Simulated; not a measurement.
Timings for AlSiN2H: r²SCAN, CCSD(T) and more

AlSiN2H (SMILES [N]1=[Si]2[NH][Al]12) has 5 atoms, and is taken here as neutral and with spin multiplicity 1. A run at the CCSD(T)/def2-TZVPP level (160 basis functions) finished in 85 s, on 1 thread of an AMD EPYC (Zen 3).

Neighbour distances: Al–Si 2.38 Å, Si–N 1.69 to 1.78 Å, Al–N 1.82 to 1.83 Å, N–H 1.02 Å. Single points, run with an electronic-structure code. Hardware for each run: 1 thread of an AMD EPYC (Zen 3).

Method   Basis                       Energy (hartree)  Correlation energy (hartree)  HOMO–LUMO gap (eV)  Dipole (D)  Wall time  Notes
PBE0     def2-TZVPD (169 functions)  −641.71000        –                             3.23                3.85        15 s       also forces
CCSD(T)  def2-TZVPP (160 functions)  −640.98456        −0.64787                      –                   –           85 s       12 frozen orbitals

No cost ratio is given, since the runs differ in settings.

Another geometry was used too. Neighbour distances: Al–Si 2.43 Å, Si–N 1.67 to 1.74 Å, Al–N 1.83 to 1.87 Å, N–H 1.01 Å. Single point, run with an electronic-structure code. Settings: def2-SVP (69 functions); no search from other starts. r²SCAN-D4 took 3.9 s on 1 thread of an AMD EPYC (Zen 3). Result: energy −641.63615 hartree.

The CCSD(T)/def2-TZVPP run was launched with:
    dft run input.yaml --threads 1 --pin off --max-ram 2610MiB --events-out events.jsonl --progress --plain --runs-dir runs

Each time is the wall time of a single run on a host shared with other jobs, which makes it rough. The times of the program are those of a development build of December 2026. Unless noted, its times include a search for a lower state from other starts. The results hold for the settings shown, and need not be converged.
